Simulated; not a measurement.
# Timings for CH3NSi2: HF and r²SCAN

CH3NSi2 (SMILES C#[Si]N=[SiH2]) has 7 atoms, and is taken here as neutral and with spin multiplicity 1. A run at the r²SCAN-D4/def2-SVP level (79 basis functions) took 2.0 s, on 1 thread of an Intel Xeon at 2.7 GHz. Every run below took under ten seconds.

Neighbour distances: Si–N 1.62 to 1.68 Å, Si–C 1.71 Å, Si–H 1.46 Å, C–H 1.09 Å. Single points, run with an electronic-structure code. Each run used 1 thread of an Intel Xeon at 2.7 GHz.
- r²SCAN-D4 (def2-SVP, 79 functions; no search from other starts): 2.0 s; energy −673.11723 hartree, HOMO–LUMO gap 1.66 eV
- HF (STO-3G, 31 functions): 0.29 s; energy −663.76603 hartree

No ratio is drawn from the two times, since the runs differ in settings.

The r²SCAN-D4/def2-SVP run was launched with `dft run input.yaml --threads 1 --pin off --max-ram 2610MiB --events-out events.jsonl --progress --plain --runs-dir runs`.

Each time is the wall time of a single run on a shared host, where other jobs can slow it. The program was a development build of December 2026, and later builds may differ in speed. Unless noted, its times include a search for a lower state from other starts. The results hold for the settings shown, and need not be converged.
